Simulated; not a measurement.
# How long does r²SCAN take for InSi2H4F?

InSi2H4F has 8 atoms, and is taken here as neutral and with spin multiplicity 1. A run at the r²SCAN-D4/def2-SVP level (96 basis functions) needed 5.1 s, on 1 thread of an Intel Xeon at 2.5 GHz (Skylake/Cascade Lake).

Neighbour distances: In–Si 2.81 Å, Si–Si 2.31 Å, Si–F 1.72 Å, Si–H 1.47 to 1.49 Å. No bond of normal length joins InSi2H3F and H, which come within 1.92 Å. Single points, computed with an electronic-structure code. Hardware for each run: 1 thread of an Intel Xeon at 2.5 GHz (Skylake/Cascade Lake).
- r²SCAN-D4 (def2-SVP, 96 functions; no search from other starts; core potential): 5.1 s; energy −871.09719 hartree, HOMO–LUMO gap 3.30 eV
- HF (STO-3G, 54 functions): 2.2 s; energy −6354.34101 hartree

No cost ratio is given, since the runs differ in settings.

The r²SCAN-D4/def2-SVP run was launched with `dft run input.yaml --threads 1 --pin off --max-ram 2610MiB --events-out events.jsonl --progress --plain --runs-dir runs`.

Times are wall-clock times, each measured once on a host shared with other jobs, which makes it rough. The program was a development build of December 2026, and later builds may differ in speed. Unless noted, its times include a search for a lower state from other starts. Results belong to these settings; their convergence is not shown here.
